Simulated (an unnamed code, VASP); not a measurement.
# How long does HSE06 take for BeB15N15?

The system is a supercell of composition BeB15N15 with a charge of −1 per cell. A run at the HSE06 level (31 atoms, 1×1×1 shifted k mesh) took 53 s in the unnamed code, on one NVIDIA H100 GPU and 2 threads of an AMD EPYC 7R13 (Zen 3), building on an earlier run.

Cell: 31 atoms, edges of 6.277 Å, angles of 109.5°, 6.14 Å³ per atom. Single points with forces, run with the unnamed code. Settings: a 1×1×1 shifted k mesh; spin-polarised; total moment held. Each one ran with one NVIDIA H100 GPU and 2 threads of an AMD EPYC 7R13 (Zen 3).

| Method | Basis | Gap (eV) | Largest force (eV/Å) | Net moment (μB) | Wall time | Notes |
| --- | --- | --- | --- | --- | --- | --- |
| PBE | PAW (an earlier set), 550 eV | 0.97 | 0.019 | 1.00 | 29 s |  |
| r²SCAN | PAW (an earlier set), 500 eV | 1.39 | 0.167 | 1.00 | 19 s |  |
| HSE06 | PAW (an earlier set), 420 eV | 2.13 | 0.159 | 1.00 | 53 s | started from an earlier run; also populations, field gradients and analysis of states |

No ratio to PBE is drawn for r²SCAN or HSE06, since the runs differ in settings. At one k point in this cell, the results of HSE06 may be off.

The cell is the same as above. Single points with forces, stress and populations, computed with VASP 6.6.1. Settings: spin-polarised; total moment held.

| Method | Basis | k mesh | Largest force (eV/Å) | Net moment (μB) | Hardware | Notes |
| --- | --- | --- | --- | --- | --- | --- |
| PBE | PAW (B, Be, N), 520 eV | 1×1×1 | 0.478 | 1.00 | 1 MPI rank, Intel Xeon |  |
| r²SCAN | PAW (B, Be, N), 580 eV | 1×1×1 shifted | 0.174 | 1.00 | 1 MPI rank, Intel Xeon | symmetry off |
| HSE06 | PAW (B, Be, N), 520 eV | 1×1×1 shifted | 0.137 | 1.00 | 1 MPI rank, Intel Xeon Platinum 8488C (Sapphire Rapids) | PRECFOCK = Fast; also field gradients |

Each step of the HSE06 (VASP) run was launched with `mpirun -np 1 vasp_std > vasp.out`.

Times are wall-clock times, each measured once on a shared host, where other jobs can slow it. Other jobs may have used the GPU too. The unnamed code was a development build of December 2026, and later builds may differ in speed. With spin, its times can include a search for a lower state. Gaps lie between the cell's highest filled and lowest empty level on the k mesh. The 1×1×1 mesh is coarse, and a denser one would cost more. Results belong to these settings; their convergence is not shown here.
